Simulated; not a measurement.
# What r²SCANh and ωB97 cost for AlSiH4O4F

AlSiH4O4F (SMILES O[Si](O)(O)[O][AlH][F]) has 11 atoms, and is taken here as neutral and with spin multiplicity 3, which need not be its ground state. A run at the ωB97/x2c-TZVPPall level (295 basis functions) finished in 12 s, on one NVIDIA H100 GPU and 2 threads of an AMD EPYC 7R13 (Zen 3).

Neighbour distances include: Si–O 1.58 to 1.64 Å, Al–F 1.70 Å, Al–O 1.73 Å, Al–H 1.47 Å. The geometry need not be a minimum. Single point with forces, computed with an electronic-structure code. Settings: x2c-TZVPPall (295 functions); unrestricted. ωB97 took 12 s on one NVIDIA H100 GPU and 2 threads of an AMD EPYC 7R13 (Zen 3). Result: energy −936.61017 hartree, dipole 2.04 D.

Another geometry was used too. Neighbour distances include: Si–O 1.50 to 1.90 Å, Al–F 1.25 Å, Al–O 1.82 Å, Al–H 1.57 Å. No bond of normal length joins AlSiH3O4F and H, which come within 1.27 Å. The geometry need not be a minimum. Single point, run with an electronic-structure code. Settings: def2-SVP (126 functions); restricted open-shell. r²SCANh took 23 s on 2 threads of an AMD EPYC 7R13 (Zen 3). Result: energy −933.76166 hartree.

The ωB97/x2c-TZVPPall run was launched with `dft run in.yaml --threads 2 --pin off --events-out ev --progress --plain --max-ram 32768MiB --backend cuda --devices 0, --max-vram 18GiB`.

Each time is the wall time of a single run on a host shared with other jobs, which makes it rough. Other jobs may have used the GPU too. The times of the program are those of a development build of December 2026. Unless noted, its times include a search for a lower state from other starts. The results hold for the settings shown, and need not be converged.
